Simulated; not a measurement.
Timings for AgSbO3: PBE, HSE06 and more

The system is a crystal of composition AgSbO3. A run at the HSE06 level (10 atoms, 4×4×4 k mesh) finished in 5.7 min, on 4 threads of an Arm Neoverse N1.

Cell: 10 atoms, space group R-3, edges of 6.385 Å, angles of 49.5°, 13.81 Å³ per atom. Single points with forces, stress and bands on a path, run with an electronic-structure code. Settings: no spin polarisation. Hardware for each run: 4 threads of an Arm Neoverse N1.

Method  Basis        k mesh  Gap (eV)  Pressure (GPa)  Largest force (eV/Å)  Wall time
PBE     PAW, 420 eV  6×6×6   0.23      6.4             0.507                 16 s
r²SCAN  PAW, 500 eV  6×6×6   0.68      0.0             0.001                 25 s
HSE06   PAW, 420 eV  4×4×4   1.85      −0.6            0.352                 5.7 min
PBE0    PAW, 420 eV  4×4×4   2.57      −0.7            0.356                 5.8 min

No ratio to PBE is drawn for r²SCAN, HSE06 or PBE0, since the runs differ in settings.

Starting cell: 10 atoms, space group R-3, edges of 6.476 Å, angles of 49.5°, 14.45 Å³ per atom. Relaxations of cell and atoms, run with an electronic-structure code. Settings: a 6×6×6 k mesh; no spin polarisation. Each run used 4 threads of an Arm Neoverse N1.

Method  Basis        Relaxed volume (Å³/atom)  Gap (eV)  Wall time
PBEsol  PAW, 420 eV  13.68                     none      79 s
r²SCAN  PAW, 500 eV  13.81                     0.68      2.3 min

No cost ratio is given, since the runs differ in settings.

The HSE06 run was launched with:
    dft run input.yaml --threads 4 --pin off --max-ram 7372MiB --backend cpu --events-out ev --progress --plain --runs-dir out

Each time is the wall time of a single run on a host shared with other jobs, which makes it rough. The program was a development build of December 2026, and later builds may differ in speed. Gaps are read on the k mesh, which can miss the band edges. The results hold for the settings shown, and need not be converged.
